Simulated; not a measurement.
# Timings for Hg2TeF2: PBE and r²SCAN

The system is a crystal of composition Hg2TeF2. A run at the r²SCAN level (10 atoms, 6×6×4 k mesh) took 65 s, on 1 thread of an Arm Neoverse V2. Every run below took under five minutes.

Cell: 10 atoms, space group P4_2/mnm, edges of 5.235, 5.235 and 9.920 Å, angles of 90°, 27.19 Å³ per atom. Single points with forces and stress, run with an electronic-structure code. Settings: no spin polarisation. Each run used 1 thread of an Arm Neoverse V2.

| Method | Basis | k mesh | Gap (eV) | Pressure (GPa) | Largest force (eV/Å) | Wall time |
| --- | --- | --- | --- | --- | --- | --- |
| PBE | PAW, 420 eV | 4×4×2 | 0.69 | 0.0 | 0.013 | 10 s |
| r²SCAN | PAW, 500 eV | 6×6×4 | 1.00 | −1.9 | 0.081 | 65 s |

No cost ratio is given, since the runs differ in settings.

The r²SCAN run was launched with `dft run input.yaml --threads 1 --pin off --max-ram 2560MiB --backend cpu --events-out ev --progress --plain --runs-dir out`.

Times are wall-clock times, each measured once on a host shared with other jobs, which makes it rough. The times of the program are those of a development build of December 2026. Gaps are read on the k mesh, which can miss the band edges. Results belong to these settings; their convergence is not shown here.
